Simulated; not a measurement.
The cost of calculations on B3N3H5SCl

B3N3H5SCl (SMILES SB1NBNB(Cl)N1) has 13 atoms, and is taken here as neutral and with spin multiplicity 1. A run at the CCSD(T)/def2-SVP level (145 basis functions) took 88 s, on 2 threads of an Intel Xeon at 2.5 GHz (Skylake/Cascade Lake). Every run below took under five minutes.

Neighbour distances include: B–Cl 1.78 Å, B–S 1.83 Å, B–N 1.42 to 1.43 Å, S–H 1.35 Å. Single points, run with an electronic-structure code. Each run used 2 threads of an Intel Xeon at 2.5 GHz (Skylake/Cascade Lake).

Method   Basis                       Energy (hartree)  Correlation energy (hartree)  Wall time  Notes
MP2      def2-TZVPP (340 functions)  −1099.07112       −1.25561                      40 s       16 frozen orbitals
CCSD(T)  def2-SVP (145 functions)    −1098.34113       −1.08406                      88 s       16 frozen orbitals

No ratio is drawn from the two times, since the runs differ in settings.

Another geometry was used too. Neighbour distances include: B–Cl 1.74 Å, B–S 1.81 Å, B–N 1.41 to 1.42 Å, S–H 1.33 Å. Single point, run with an electronic-structure code. Settings: def2-SVP (145 functions); no search from other starts. r²SCAN-D4 took 7.8 s on 2 threads of an Intel Xeon at 2.5 GHz (Skylake/Cascade Lake). Result: energy −1099.91717 hartree, HOMO–LUMO gap 6.11 eV.

The CCSD(T)/def2-SVP run was launched with:
    dft run input.yaml --threads 2 --pin off --max-ram 5220MiB --events-out events.jsonl --progress --plain --runs-dir runs

Each time is the wall time of a single run on a host shared with other jobs, which makes it rough. The times of the program are those of a development build of December 2026. Unless noted, its times include a search for a lower state from other starts. The results hold for the settings shown, and need not be converged.
